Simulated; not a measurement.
# How long does BHLYP take for CH5BrOSi2?

CH5BrOSi2 has 10 atoms, and is taken here with a charge of +1 and with spin multiplicity 2. A run at the BHLYP-D4/def2-TZVP level (214 basis functions) took 62 s, on 4 threads of an Arm Neoverse V2. Every run below took under five minutes.

Neighbour distances include: C–Br 2.01 Å, Si–Si 2.27 Å, Si–C 1.91 to 1.92 Å, C–O 1.36 Å. Single point, computed with an electronic-structure code. Settings: 6-31G* (106 functions); restricted open-shell. ωB97X-V took 2.7 min on 4 threads of an Arm Neoverse V2. Result: energy −3268.37834 hartree.

Another geometry was used too. Neighbour distances include: C–Br 1.98 Å, Si–Si 2.25 Å, Si–C 1.86 to 1.88 Å, C–O 1.40 Å. The geometry need not be a minimum. Single point, run with an electronic-structure code. Settings: def2-TZVP (214 functions); unrestricted; scalar-relativistic. BHLYP-D4 took 62 s on 4 threads of an Arm Neoverse V2. Result: energy −3294.95572 hartree.

The BHLYP-D4/def2-TZVP run was launched with `dft run in.yaml --threads 4 --pin off --events-out ev --progress --plain --max-ram 10444MiB`.

Times are wall-clock times, each measured once on a shared host, where other jobs can slow it. The program was a development build of December 2026, and later builds may differ in speed. Unless noted, its times include a search for a lower state from other starts. The results hold for the settings shown, and need not be converged.
